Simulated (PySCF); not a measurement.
# Timings for C7H15N: ωB97X-D and B3LYP

C7H15N (SMILES CC(C)(C)C1(N)CC1) has 23 atoms, and is taken here as neutral and with spin multiplicity 1. A run at the B3LYP/def2-SVP level (187 basis functions) needed 13 s in PySCF, on 1 thread of an AMD EPYC 7B13 (Zen 3). Every run below took under a minute.

Neighbour distances: C–N 1.44 Å, C–C 1.50 to 1.54 Å, N–H 1.01 Å, C–H 1.08 to 1.09 Å. NMR calculation, computed with PySCF 2.14.0 (with in-house routines). Settings: pcSseg-1 (211 functions); density fitting; continuum solvent, chloroform. ωB97X-D took 44 s on 1 thread of an AMD EPYC 7B13 (Zen 3). Result: mean C shielding 159.9 ppm, mean H shielding 30.93 ppm, HOMO–LUMO gap 11.92 eV.

The geometry is the same as above. Single point, run with PySCF 2.14.0 (with in-house routines). Settings: def2-SVP (187 functions); density fitting; continuum solvent, chloroform. B3LYP took 13 s on 1 thread of an AMD EPYC 7B13 (Zen 3). Result: energy −330.26145 hartree, HOMO–LUMO gap 7.72 eV, dipole 1.49 D.

Times are wall-clock times, each measured once on a host shared with other jobs, which makes it rough. The results hold for the settings shown, and need not be converged.
